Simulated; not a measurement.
# What r²SCAN and CCSD(T) cost for C3H6O3SSi

C3H6O3SSi (SMILES O=C1OCC([SiH3])(S)O1) has 14 atoms, and is taken here as neutral and with spin multiplicity 1. A run at the CCSD(T)/def2-SVP level (150 basis functions) finished in 1.9 min, on 2 threads of an Intel Xeon at 2.5 GHz (Skylake/Cascade Lake). Every run below took under five minutes.

Neighbour distances include: C–S 1.83 Å, Si–C 1.91 Å, C–O 1.18 to 1.42 Å, C–C 1.53 Å. Single points, run with an electronic-structure code. Hardware for each run: 2 threads of an Intel Xeon at 2.5 GHz (Skylake/Cascade Lake).
- MP2 (def2-TZVPP, 354 functions; 16 frozen orbitals): 47 s; energy −1029.78052 hartree, correlation energy −1.46890 hartree
- CCSD(T) (def2-SVP, 150 functions; 16 frozen orbitals): 1.9 min; energy −1028.92712 hartree, correlation energy −1.26216 hartree

No ratio is drawn from the two times, since the runs differ in settings.

Another geometry was used too. Neighbour distances include: C–S 1.84 Å, Si–C 1.93 Å, C–O 1.18 to 1.42 Å, C–C 1.53 Å. Single point, run with an electronic-structure code. Settings: def2-SVP (150 functions); no search from other starts. r²SCAN-D4 took 6.9 s on 2 threads of an Intel Xeon at 2.5 GHz (Skylake/Cascade Lake). Result: energy −1030.57859 hartree, HOMO–LUMO gap 5.67 eV.

The CCSD(T)/def2-SVP run was launched with `dft run input.yaml --threads 2 --pin off --max-ram 5220MiB --events-out events.jsonl --progress --plain --runs-dir runs`.

Times are wall-clock times, each measured once on a shared host, where other jobs can slow it. The times of the program are those of a development build of December 2026. Unless noted, its times include a search for a lower state from other starts. Results belong to these settings; their convergence is not shown here.
